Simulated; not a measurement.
# Timings for BSiF2: r²SCAN, CCSD(T) and more

BSiF2 (SMILES F[B-]#[Si]F) has 4 atoms, and is taken here with a charge of −1 and with spin multiplicity 1. A run at the CCSD(T)/def2-TZVPPD level (165 basis functions) needed 15 s, on 2 threads of an Intel Xeon 6975P-C (Granite Rapids). Every run below took under a minute.

Neighbour distances: Si–F 1.79 Å, B–Si 1.77 Å, B–F 1.42 Å. Single points, computed with an electronic-structure code. Each run used 2 threads of an Intel Xeon 6975P-C (Granite Rapids).

| Method | Basis | Energy (hartree) | HOMO–LUMO gap (eV) | Wall time | Notes |
| --- | --- | --- | --- | --- | --- |
| r²SCAN-D4 | def2-SVPD (90 functions) | −513.67217 | 1.11 | 0.54 s | no search from other starts |
| HF | STO-3G (24 functions) | −505.74820 | – | 0.06 s |  |

No cost ratio is given, since the runs differ in settings. The highest filled level lies above zero in at least one run, where the extra charge is then held only by the finite basis.

Another geometry was used too. Neighbour distances: Si–F 1.75 Å, B–Si 1.89 Å, B–F 1.34 Å. Single point, computed with an electronic-structure code. Settings: def2-TZVPPD (165 functions). CCSD(T) (8 frozen orbitals) took 15 s on 2 threads of an Intel Xeon 6975P-C (Granite Rapids). Result: energy −513.37200 hartree, correlation energy −0.75789 hartree.

The CCSD(T)/def2-TZVPPD run was launched with `dft run input.yaml --threads 2 --pin off --max-ram 4350MiB --events-out events.jsonl --progress --plain --runs-dir runs`.

Each time is the wall time of a single run on a host shared with other jobs, which makes it rough. The program was a development build of December 2026, and later builds may differ in speed. Unless noted, its times include a search for a lower state from other starts. Results belong to these settings; their convergence is not shown here.
